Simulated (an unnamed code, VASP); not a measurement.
# What r²SCAN cost for LuLa2Sb3

The system is a crystal of composition LuLa2Sb3. A relaxation of cell and atoms at the r²SCAN+rVV10 level (6 atoms, 4×4×4 k mesh) took 4.5 min in the unnamed code, on 2 threads of an Intel Xeon at 2.5 GHz (Skylake/Cascade Lake).

Starting cell: 6 atoms, space group R-3m, edges of 5.855 Å, angles of 69.7°, 28.46 Å³ per atom. Relaxation of cell and atoms, computed with the unnamed code. Settings: plane waves to 500 eV with PAW; a 4×4×4 k mesh; no spin polarisation. r²SCAN+rVV10 took 4.5 min on 2 threads of an Intel Xeon at 2.5 GHz (Skylake/Cascade Lake). Result: relaxed volume 29.73 Å³/atom, no gap.

The cell is the same as at the start above. Single point with forces, stress and fields on a grid, computed with VASP 6.6.1. Settings: plane waves to 600 eV with PAW (La, Lu, Sb); a 4×4×4 k mesh; no spin polarisation. PBEsol result: no gap, pressure 0.1 GPa.

The r²SCAN+rVV10 run was launched with `dft run input.yaml --threads 2 --pin off --max-ram 2211MiB --backend cpu --events-out ev --progress --plain --runs-dir out`.

Times are wall-clock times, each measured once on a shared host, where other jobs can slow it. The unnamed code was a development build of December 2026, and later builds may differ in speed. Results belong to these settings; their convergence is not shown here.
